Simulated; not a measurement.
CH5FO2SSi: results and run times by method

CH5FO2SSi (SMILES CS[Si](O)(O)F) has 11 atoms, and is taken here as neutral and with spin multiplicity 3, which need not be its ground state. A run at the B3LYP/def2-SVPD level (180 basis functions) needed 55 s, on 4 threads of an Arm Neoverse V2. Every run below took under five minutes.

Neighbour distances include: Si–S 2.10 Å, Si–F 1.60 Å, C–S 1.82 Å, Si–O 1.62 to 1.63 Å. Single points, run with an electronic-structure code. Settings: unrestricted. Each one ran with 4 threads of an Arm Neoverse V2.

Method             Basis                        Energy (hartree)  Dipole (D)  Wall time  Notes
PBEsol-D3(BJ)-ATM  def2-TZVPP (278 functions)   −976.51058        –           26 s
B3LYP              def2-SVPD (180 functions)    −978.70615        0.96        55 s       also forces
B97                aug-cc-pVTZ (399 functions)  −979.05519        –           67 s

No ratio to PBEsol-D3(BJ)-ATM/def2-TZVPP is drawn for B3LYP/def2-SVPD or B97/aug-cc-pVTZ, since the runs differ in settings.

The B3LYP/def2-SVPD run was launched with:
    dft run in.yaml --threads 4 --pin off --events-out ev --progress --plain --max-ram 10444MiB

Each time is the wall time of a single run on a shared host, where other jobs can slow it. The times of the program are those of a development build of December 2026. Unless noted, its times include a search for a lower state from other starts. The results hold for the settings shown, and need not be converged.
